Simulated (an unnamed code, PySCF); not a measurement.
# Timings for C4H4FN: r²SCAN, CCSD(T) and more

C4H4FN (SMILES CC(F)=CC#N) has 10 atoms, and is taken here as neutral and with spin multiplicity 1. A run at the CCSD(T)/def2-SVP level (104 basis functions) finished in 11 s in the unnamed code, on 2 threads of an Intel Xeon Platinum 8488C (Sapphire Rapids).

Neighbour distances: C–F 1.34 Å, C–N 1.16 Å, C–C 1.35 to 1.49 Å, C–H 1.09 to 1.10 Å. Single points, run with the unnamed code. Each one ran with 2 threads of an Intel Xeon Platinum 8488C (Sapphire Rapids).

| Method | Basis | Energy (hartree) | Correlation energy (hartree) | Wall time | Notes |
| --- | --- | --- | --- | --- | --- |
| MP2 | def2-TZVPP (242 functions) | −308.85284 | −1.06883 | 8.1 s | 6 frozen orbitals |
| CCSD(T) | def2-SVP (104 functions) | −308.34889 | −0.92743 | 11 s | 6 frozen orbitals |

No cost ratio is given, since the runs differ in settings.

Another geometry was used too. Neighbour distances: C–F 1.35 Å, C–N 1.15 Å, C–C 1.33 to 1.48 Å, C–H 1.08 to 1.09 Å. TDDFT calculation with polarisability and fields on a grid, run with PySCF 2.14.0 (with in-house routines). Settings: def2-SVPD (155 functions); density fitting; PBE0 (6 singlets and 2 triplets). Result: lowest singlet excitation 6.28 eV, HOMO–LUMO gap 6.64 eV.

Another geometry was used too. Neighbour distances: C–F 1.34 Å, C–N 1.15 Å, C–C 1.33 to 1.48 Å, C–H 1.08 to 1.09 Å. Single point, run with the unnamed code. Settings: def2-SVP (104 functions); no search from other starts. r²SCAN-D4 took 1.2 s on 2 threads of an Intel Xeon Platinum 8488C (Sapphire Rapids). Result: energy −308.98924 hartree.

The CCSD(T)/def2-SVP run was launched with `dft run input.yaml --threads 2 --pin off --max-ram 4350MiB --events-out events.jsonl --progress --plain --runs-dir runs`.

Times are wall-clock times, each measured once on a shared host, where other jobs can slow it. The times of the unnamed code are those of a development build of December 2026. Unless noted, its times include a search for a lower state from other starts. The results hold for the settings shown, and need not be converged.
